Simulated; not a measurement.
# Timings for C6H3F2N: HF and r²SCAN

C6H3F2N (SMILES C#CC1(F)C(F)C1C#N) has 12 atoms, and is taken here as neutral and with spin multiplicity 1. A run at the r²SCAN-D4/def2-SVP level (141 basis functions) needed 2.0 s, on 4 threads of an Arm Neoverse V2. Every run below took under ten seconds.

Neighbour distances: C–F 1.35 to 1.36 Å, C–N 1.14 Å, C–C 1.20 to 1.53 Å, C–H 1.05 to 1.09 Å. Single points, computed with an electronic-structure code. Hardware for each run: 4 threads of an Arm Neoverse V2.

| Method | Basis | Energy (hartree) | Wall time | Notes |
| --- | --- | --- | --- | --- |
| r²SCAN-D4 | def2-SVP (141 functions) | −484.10942 | 2.0 s | no search from other starts |
| HF | STO-3G (48 functions) | −475.82656 | 0.18 s |  |

No ratio is drawn from the two times, since the runs differ in settings.

The r²SCAN-D4/def2-SVP run was launched with `dft run input.yaml --threads 4 --pin off --max-ram 7830MiB --events-out events.jsonl --progress --plain --runs-dir runs`.

Each time is the wall time of a single run on a host shared with other jobs, which makes it rough. The program was a development build of December 2026, and later builds may differ in speed. Unless noted, its times include a search for a lower state from other starts. Results belong to these settings; their convergence is not shown here.
